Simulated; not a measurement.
# Zn47O49: results and run times by method

The system is a supercell of composition Zn47O49. A run at the HSE06 level (96 atoms, 1×1×1 shifted k mesh) needed 38 s, on one NVIDIA GB200 GPU and 8 threads of an Arm Neoverse V2.

Cell: 96 atoms, edges of 9.690, 11.189 and 10.429 Å, angles of 90°, 11.78 Å³ per atom. Single point with forces, populations and analysis of states, run with an electronic-structure code. Settings: plane waves to 420 eV with PAW; a 1×1×1 shifted k mesh; no spin polarisation; symmetry off. HSE06 took 38 s on one NVIDIA GB200 GPU and 8 threads of an Arm Neoverse V2. Result: gap 3.13 eV, largest force 1.173 eV/Å.

The forces show that the atoms are well away from equilibrium.

Starting cell: 96 atoms, edges of 9.690, 11.189 and 10.429 Å, angles of 90°, 11.78 Å³ per atom. Its atoms' positions may differ from those above. Relaxation of the atoms, run with an electronic-structure code. Further output: populations. Settings: plane waves to 420 eV with PAW; a 1×1×1 shifted k mesh; no spin polarisation; symmetry off. PBEsol took 18 s on one NVIDIA GB200 GPU and 8 threads of an Arm Neoverse V2. Result: gap 1.39 eV.

The HSE06 run was launched with `dft run in.yaml --threads 8 --pin off --max-ram 118750MiB --runs-dir r --events-out ev --progress --plain --backend cuda --devices 0, --max-vram 170GiB`.

Each time is the wall time of a single run on a host shared with other jobs, which makes it rough. Other jobs may have used the GPU too. The program was a development build of December 2026, and later builds may differ in speed. Gaps lie between the cell's highest filled and lowest empty level on the k mesh. The results hold for the settings shown, and need not be converged.
